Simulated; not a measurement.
The cost of calculations on C4H6BrF

C4H6BrF (SMILES FCC1(Br)CC1) has 12 atoms, and is taken here as neutral and with spin multiplicity 1. A run at the r²SCAN-D4/def2-SVP level (132 basis functions) needed 1.6 s, on 4 threads of an Intel Xeon Platinum 8259CL (Cascade Lake). Every run below took under ten seconds.

Neighbour distances: C–Br 1.95 Å, C–F 1.37 Å, C–C 1.50 Å, C–H 1.08 to 1.10 Å. Single points, run with an electronic-structure code. Hardware for each run: 4 threads of an Intel Xeon Platinum 8259CL (Cascade Lake).

Method     Basis                     Energy (hartree)  Wall time  Notes
r²SCAN-D4  def2-SVP (132 functions)  −2829.34825       1.6 s      no search from other starts
HF         STO-3G (49 functions)     −2795.78117       0.26 s

No ratio is drawn from the two times, since the runs differ in settings.

The r²SCAN-D4/def2-SVP run was launched with:
    dft run input.yaml --threads 4 --pin off --max-ram 7830MiB --events-out events.jsonl --progress --plain --runs-dir runs

Each time is the wall time of a single run on a shared host, where other jobs can slow it. The times of the program are those of a development build of December 2026. Unless noted, its times include a search for a lower state from other starts. The results hold for the settings shown, and need not be converged.
